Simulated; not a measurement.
MgZn5: results and run times by method

The system is a crystal of composition MgZn5. A relaxation of cell and atoms at the r²SCAN level (6 atoms, 8×14×14 k mesh) finished in 42 min, on 1 thread of an Arm Neoverse V2.

Starting cell: 6 atoms, space group Amm2, edges of 4.486, 7.314 and 7.314 Å, angles of 22.3°, 90° and 90°, 15.17 Å³ per atom. Relaxations of cell and atoms, run with an electronic-structure code. Settings: an 8×14×14 k mesh; no spin polarisation.

Method  Basis        Relaxed volume (Å³/atom)  Gap (eV)  Wall time  Hardware
PBE     PAW, 420 eV  16.05                     none      11 min     4 threads, Arm Neoverse N1
r²SCAN  PAW, 500 eV  15.18                     none      42 min     1 thread, Arm Neoverse V2

No ratio is drawn from the two times, since the runs differ in hardware and settings.

The r²SCAN run was launched with:
    dft run input.yaml --threads 1 --pin off --max-ram 3072MiB --backend cpu --events-out ev --progress --plain --runs-dir out

Each time is the wall time of a single run on a shared host, where other jobs can slow it. The times of the program are those of a development build of December 2026. The results hold for the settings shown, and need not be converged.
